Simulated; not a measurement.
# The cost of calculations on NaCd3

The system is a crystal of composition NaCd3. A run at the r²SCAN level (4 atoms, 18×18×6 k mesh) finished in 3.0 min, on 1 thread of an Intel Xeon Platinum 8375C (Ice Lake). Every run below took under five minutes.

Cell: 4 atoms, space group P-3m1, edges of 3.309, 3.309 and 10.358 Å, angles of 90°, 90° and 120°, 24.55 Å³ per atom. Single points with forces, stress, bands on a path, DOS, Bader charges, populations and fields on a grid, computed with an electronic-structure code. Settings: an 18×18×6 k mesh; no spin polarisation. Hardware for each run: 1 thread of an Intel Xeon Platinum 8375C (Ice Lake).
- PBE (plane waves to 420 eV with PAW): 86 s; no gap, pressure 0.0 GPa, largest force 0.004 eV/Å
- r²SCAN (plane waves to 500 eV with PAW): 3.0 min; no gap, pressure −1.6 GPa, largest force 0.079 eV/Å

No cost ratio is given, since the runs differ in settings.

The r²SCAN run was launched with `dft run input.yaml --threads 1 --pin off --max-ram 2560MiB --backend cpu --events-out ev --progress --plain --runs-dir out`.

Each time is the wall time of a single run on a host shared with other jobs, which makes it rough. The program was a development build of December 2026, and later builds may differ in speed. Results belong to these settings; their convergence is not shown here.
